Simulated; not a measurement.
# What HF and r²SCAN cost for C2H6ClSi

C2H6ClSi (SMILES [SiH3][CH]CCl) has 10 atoms, and is taken here as neutral and with spin multiplicity 2. A run at the r²SCAN-D4/def2-SVP level (94 basis functions) finished in 4.8 s, on 2 threads of an Intel Xeon at 2.5 GHz (Skylake/Cascade Lake). Every run below took under ten seconds.

Neighbour distances include: C–Cl 1.86 Å, Si–C 1.86 Å, C–C 1.45 Å, Si–H 1.46 to 1.47 Å. Single points, computed with an electronic-structure code. Settings: unrestricted. Each run used 2 threads of an Intel Xeon at 2.5 GHz (Skylake/Cascade Lake).
- r²SCAN-D4 (def2-SVP, 94 functions; no search from other starts): 4.8 s; energy −829.04977 hartree
- HF (STO-3G, 34 functions): 0.59 s; energy −818.44799 hartree

No cost ratio is given, since the runs differ in settings.

The r²SCAN-D4/def2-SVP run was launched with `dft run input.yaml --threads 2 --pin off --max-ram 4350MiB --events-out events.jsonl --progress --plain --runs-dir runs`.

Each time is the wall time of a single run on a host shared with other jobs, which makes it rough. The times of the program are those of a development build of December 2026. Unless noted, its times include a search for a lower state from other starts. Results belong to these settings; their convergence is not shown here.
